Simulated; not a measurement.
# The cost of calculations on Ge4SiH12

Ge4SiH12 has 17 atoms, and is taken here as neutral and with spin multiplicity 3, which need not be its ground state. A run at the PBE0-D4/def2-TZVP level (301 basis functions) needed 42 s, on 4 threads of an Arm Neoverse V2. Every run below took under five minutes.

Neighbour distances: Ge–Ge 2.42 to 2.43 Å, Ge–Si 2.38 Å, Ge–H 1.54 Å, Si–H 1.49 to 1.50 Å. Single points, computed with an electronic-structure code. Settings: def2-TZVP (301 functions); unrestricted; no search from other starts. Hardware for each run: 4 threads of an Arm Neoverse V2.
- PBE-D4 (started from an earlier run): 17 s; energy −8603.13268 hartree
- r²SCAN-D4 (started from an earlier run): 59 s; energy −8604.48640 hartree
- PBE0-D4: 42 s; energy −8603.38067 hartree

No ratio to PBE-D4 is drawn for r²SCAN-D4 or PBE0-D4, because of different settings or a start from an earlier run.

The PBE0-D4 run was launched with `dft run in.yaml --threads 4 --pin off --events-out ev --progress --plain --max-ram 4787MiB`.

Times are wall-clock times, each measured once on a shared host, where other jobs can slow it. The times of the program are those of a development build of December 2026. Results belong to these settings; their convergence is not shown here.
